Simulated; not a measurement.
# How long does r²SCAN take for ZrCd4Zn?

The system is a crystal of composition ZrCd4Zn. A relaxation of cell and atoms at the r²SCAN level (6 atoms, 8×8×8 k mesh) finished in 3.4 min, on 1 thread of an Arm Neoverse V1.

Starting cell: 6 atoms, space group F-43m, edges of 5.641 Å, angles of 60°, 21.15 Å³ per atom. Relaxation of cell and atoms, run with an electronic-structure code. Settings: plane waves to 500 eV with PAW; an 8×8×8 k mesh; no spin polarisation. r²SCAN took 3.4 min on 1 thread of an Arm Neoverse V1. Result: relaxed volume 21.19 Å³/atom, no gap.

Starting cell: 6 atoms, space group F-43m, edges of 5.045 Å, angles of 60°, 15.13 Å³ per atom. Relaxation of cell and atoms, computed with an electronic-structure code. Settings: plane waves to 420 eV with PAW; a 6×6×6 k mesh; no spin polarisation. PBEsol took 34 s on 1 thread of an Intel Xeon 6975P-C (Granite Rapids). Result: relaxed volume 20.57 Å³/atom, no gap.

The r²SCAN run was launched with `dft run input.yaml --threads 1 --pin off --max-ram 2560MiB --backend cpu --events-out ev --progress --plain --runs-dir out`.

Each time is the wall time of a single run on a host shared with other jobs, which makes it rough. The program was a development build of December 2026, and later builds may differ in speed. The results hold for the settings shown, and need not be converged.
